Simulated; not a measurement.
# SiNH5S at 6 levels of theory: results, times and hardware

SiNH5S has 8 atoms, and is taken here as neutral and with spin multiplicity 1. A run at the CCSD(T)/def2-TZVPP level (185 basis functions) finished in 44 s, on 2 threads of an Arm Neoverse V1.

Neighbour distances: Si–N 1.72 Å, S–H 1.34 Å, Si–H 1.53 Å, N–H 1.01 Å. No bond of normal length joins SiNH3 and H2S, which come within 2.78 Å. Single points, computed with an electronic-structure code. Settings: def2-TZVPP (185 functions). Each run used 2 threads of an Arm Neoverse V1.
- PBE-D4: 3.1 s; energy −745.08537 hartree
- r²SCAN-D4: 5.5 s; energy −745.38303 hartree
- B3LYP-D4: 4.3 s; energy −745.52758 hartree
- PBE0-D4: 4.2 s; energy −745.14738 hartree, HOMO–LUMO gap 5.38 eV
- ωB97M-V: 12 s; energy −745.39950 hartree
- CCSD(T) (11 frozen orbitals): 44 s; energy −744.44362 hartree, correlation energy −0.59360 hartree

At the same numerical settings on the same kind of machine, r²SCAN-D4 took about 1.8 times as long as PBE-D4, ωB97M-V about 3.9 times and CCSD(T) about 14 times.

The CCSD(T) run was launched with `dft run in.yaml --threads 2 --pin off --events-out ev --progress --plain --max-ram 4352MiB`.

Each time is the wall time of a single run on a shared host, where other jobs can slow it. The times of the program are those of a development build of December 2026. Unless noted, its times include a search for a lower state from other starts. The results hold for the settings shown, and need not be converged.
